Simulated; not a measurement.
What SVWN5 and B2GP-PLYP cost for C2H10NO4Ta

C2H10NO4Ta has 18 atoms, and is taken here with a charge of −1 and with spin multiplicity 2. A run at the B2GP-PLYP/def2-mTZVP level (219 basis functions) needed 81 s, on 4 threads of an AMD EPYC 7R13 (Zen 3). Every run below took under five minutes.

Neighbour distances include: Ta–O 1.93 to 1.95 Å, Ta–N 1.97 Å, Ta–C 3.01 to 3.02 Å, C–N 1.45 Å. Single points with forces, computed with an electronic-structure code. Settings: unrestricted; core potential. Each one ran with 4 threads of an AMD EPYC 7R13 (Zen 3).

Method     Basis                       Energy (hartree)  Wall time  Notes
SVWN5      def2-SVP (180 functions)    −491.31468        8.5 s
B2GP-PLYP  def2-mTZVP (219 functions)  −494.54511        81 s       7 frozen orbitals

No cost ratio is given, since the runs differ in settings.

The B2GP-PLYP/def2-mTZVP run was launched with:
    dft run in.yaml --threads 4 --pin off --events-out ev --progress --plain --max-ram 66560MiB --backend cpu

Times are wall-clock times, each measured once on a host shared with other jobs, which makes it rough. The times of the program are those of a development build of December 2026. Unless noted, its times include a search for a lower state from other starts. The results hold for the settings shown, and need not be converged.
